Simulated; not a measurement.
# MoH2O2Cl2F2: results and run times by method

MoH2O2Cl2F2 (SMILES [OH][Mo]([OH])([F])([F])([Cl])[Cl]) has 9 atoms, and is taken here as neutral and with spin multiplicity 1. A run at the CCSD(T)/def2-SVP level (133 basis functions) finished in 85 s, on 4 threads of an AMD EPYC 7571. Every run below took under five minutes.

Neighbour distances: Mo–Cl 2.28 to 2.34 Å, Mo–F 1.84 to 1.85 Å, Mo–O 1.82 to 1.84 Å, O–H 0.96 Å. Single points, computed with an electronic-structure code. Settings: core potential. Each run used 4 threads of an AMD EPYC 7571.

| Method | Basis | Energy (hartree) | Correlation energy (hartree) | HOMO–LUMO gap (eV) | Dipole (D) | Wall time | Notes |
| --- | --- | --- | --- | --- | --- | --- | --- |
| LDA | def2-TZVPP (292 functions) | −1334.97040 | – | 2.26 | – | 5.5 s |  |
| revPBE-D4 | def2-TZVPP (292 functions) | −1340.16374 | – | 2.29 | – | 9.0 s |  |
| B97M-V | def2-TZVPP (292 functions) | −1340.00820 | – | 2.60 | – | 32 s |  |
| r²SCAN-D4 | def2-TZVPP (292 functions) | −1340.20019 | – | 2.53 | 2.96 | 20 s | also forces |
| HF | def2-mTZVP (169 functions) | −1336.46931 | – | – | 3.60 | 6.0 s | also forces |
| HSE06-D4 | def2-TZVPP (292 functions) | −1339.64564 | – | 3.44 | – | 16 s |  |
| PBE0-D4 | def2-TZVPP (292 functions) | −1339.67597 | – | 4.21 | – | 16 s |  |
| r²SCANh-D4 | def2-TZVPP (292 functions) | −1340.13601 | – | 3.27 | – | 24 s |  |
| B2PLYP | def2-TZVPP (292 functions) | −1339.79795 | – | – | – | 35 s | 14 frozen orbitals |
| MP2 | def2-TZVPP (292 functions) | −1338.56071 | −1.99602 | – | – | 17 s | 14 frozen orbitals |
| RPA@PBE | def2-TZVPP (292 functions) | −1339.36997 | −2.94665 | – | – | 46 s | 14 frozen orbitals |
| CCSD(T) | def2-SVP (133 functions) | −1337.27801 | −1.51964 | – | – | 85 s | 14 frozen orbitals |

On like hardware and at like settings, B2PLYP/def2-TZVPP took about 6.3 times as long as LDA/def2-TZVPP, MP2/def2-TZVPP about 3.1 times and RPA@PBE/def2-TZVPP about 8.3 times. No ratio to LDA/def2-TZVPP is drawn for r²SCAN-D4/def2-TZVPP or CCSD(T)/def2-SVP, since the runs differ in settings.

The CCSD(T)/def2-SVP run was launched with `dft run in.yaml --threads 4 --pin off --events-out ev --progress --plain --max-ram 11315MiB`.

Each time is the wall time of a single run on a host shared with other jobs, which makes it rough. The program was a development build of December 2026, and later builds may differ in speed. Unless noted, its times include a search for a lower state from other starts. The results hold for the settings shown, and need not be converged.
